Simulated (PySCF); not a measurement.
# How long does PBE0 take for C3H4O3S?

C3H4O3S (SMILES O=S(=O)(O)C1=CC1) has 11 atoms, and is taken here as neutral and with spin multiplicity 1. An NMR calculation at the PBE0/pcSseg-1 level (146 basis functions) needed 17 s in PySCF, on 1 thread of an Arm Neoverse V2. Every run below took under a minute.

Neighbour distances include: S–O 1.42 to 1.61 Å, C–S 1.75 Å, C–C 1.30 to 1.50 Å, O–H 0.96 Å. NMR calculations, run with PySCF 2.14.0 (with in-house routines). Settings: density fitting. Hardware for each run: 1 thread of an Arm Neoverse V2.

| Method | Basis | Mean C shielding (ppm) | Mean H shielding (ppm) | HOMO–LUMO gap (eV) | Wall time | Notes |
| --- | --- | --- | --- | --- | --- | --- |
| OLYP | IGLO-II (191 functions) | 101.0 | 28.32 | 4.66 | 24 s |  |
| PBE0 | pcSseg-1 (146 functions) | 96.4 | 27.69 | 6.84 | 17 s | also field gradients and fields on a grid |

No cost ratio is given, since the runs differ in settings.

Times are wall-clock times, each measured once on a shared host, where other jobs can slow it. The results hold for the settings shown, and need not be converged.
